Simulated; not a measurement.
# C3H11GaOSi: results and run times by method

C3H11GaOSi (SMILES CC[SiH](C)[O][GaH2]) has 17 atoms, and is taken here as neutral and with spin multiplicity 1. A run at the CCSD(T)/def2-SVP level (161 basis functions) needed 56 s, on 4 threads of an Arm Neoverse V1. Every run below took under a minute.

Neighbour distances include: Ga–O 1.78 Å, Si–O 1.66 Å, Si–C 1.88 Å, C–C 1.53 Å. Single points, computed with an electronic-structure code. Hardware for each run: 4 threads of an Arm Neoverse V1.
- MP2 (def2-TZVPP, 368 functions; 18 frozen orbitals): 13 s; energy −2408.35797 hartree, correlation energy −1.12495 hartree
- CCSD(T) (def2-SVP, 161 functions; 18 frozen orbitals): 56 s; energy −2407.67635 hartree, correlation energy −1.02331 hartree

No ratio is drawn from the two times, since the runs differ in settings.

Another geometry was used too. Neighbour distances include: Ga–O 1.74 Å, Si–O 1.64 Å, Si–C 1.90 to 1.92 Å, C–C 1.52 Å. Single point, run with an electronic-structure code. Settings: def2-SVP (161 functions); no search from other starts. r²SCAN-D4 took 3.3 s on 4 threads of an Arm Neoverse V1. Result: energy −2409.94982 hartree.

The CCSD(T)/def2-SVP run was launched with `dft run input.yaml --threads 4 --pin off --max-ram 7830MiB --events-out events.jsonl --progress --plain --runs-dir runs`.

Times are wall-clock times, each measured once on a shared host, where other jobs can slow it. The times of the program are those of a development build of December 2026. Unless noted, its times include a search for a lower state from other starts. The results hold for the settings shown, and need not be converged.
